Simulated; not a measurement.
# What r²SCAN and CCSD(T) cost for C3H6CuF

C3H6CuF (SMILES CC(F)[CH2][Cu]) has 11 atoms, and is taken here as neutral and with spin multiplicity 1. A run at the CCSD(T)/def2-SVP level (117 basis functions) needed 34 s, on 2 threads of an Arm Neoverse V1.

Neighbour distances: Cu–C 1.92 Å, C–F 1.40 Å, C–C 1.51 to 1.52 Å, C–H 1.10 to 1.11 Å. Single points, run with an electronic-structure code. Hardware for each run: 2 threads of an Arm Neoverse V1.
- PBE0 (def2-TZVPD, 253 functions; also forces): 13 s; energy −1857.87826 hartree, HOMO–LUMO gap 4.39 eV, dipole 2.23 D
- MP2 (def2-TZVPP, 272 functions; 9 frozen orbitals): 11 s; energy −1857.16795 hartree, correlation energy −1.64792 hartree
- CCSD(T) (def2-SVP, 117 functions; 9 frozen orbitals): 34 s; energy −1856.07499 hartree, correlation energy −1.03963 hartree

No ratio to PBE0/def2-TZVPD is drawn for MP2/def2-TZVPP or CCSD(T)/def2-SVP, since the runs differ in settings.

Another geometry was used too. Neighbour distances: Cu–C 1.97 Å, C–F 1.40 Å, C–C 1.52 to 1.53 Å, C–H 1.09 to 1.10 Å. Single point, run with an electronic-structure code. Settings: def2-SVP (117 functions); no search from other starts. r²SCAN-D4 took 3.3 s on 2 threads of an Arm Neoverse V1. Result: energy −1857.73054 hartree.

The CCSD(T)/def2-SVP run was launched with `dft run input.yaml --threads 2 --pin off --max-ram 4350MiB --events-out events.jsonl --progress --plain --runs-dir runs`.

Times are wall-clock times, each measured once on a host shared with other jobs, which makes it rough. The program was a development build of December 2026, and later builds may differ in speed. Unless noted, its times include a search for a lower state from other starts. Results belong to these settings; their convergence is not shown here.
